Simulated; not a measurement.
How long does PBE0 take for C2H8O2Si?

C2H8O2Si has 13 atoms, and is taken here as neutral and with spin multiplicity 3, which need not be its ground state. A run at the PBE0-D4/def2-TZVP level (209 basis functions) needed 23 s, on 2 threads of an AMD EPYC 7R13 (Zen 3).

Neighbour distances: Si–O 1.69 Å, Si–C 1.87 Å, O–H 0.97 Å, C–H 1.11 Å. Single points, run with an electronic-structure code. Settings: def2-TZVP (209 functions); unrestricted; no search from other starts. Hardware for each run: 2 threads of an AMD EPYC 7R13 (Zen 3).

Method     Energy (hartree)  Wall time  Notes
PBE-D4     −520.54427        6.5 s      started from an earlier run
r²SCAN-D4  −520.80129        14 s       started from an earlier run
PBE0-D4    −520.55919        23 s

No ratio to PBE-D4 is drawn for r²SCAN-D4 or PBE0-D4, because of different settings or a start from an earlier run.

The PBE0-D4 run was launched with:
    dft run in.yaml --threads 2 --pin off --events-out ev --progress --plain --max-ram 32768MiB --backend cpu

Times are wall-clock times, each measured once on a shared host, where other jobs can slow it. The program was a development build of December 2026, and later builds may differ in speed. The results hold for the settings shown, and need not be converged.
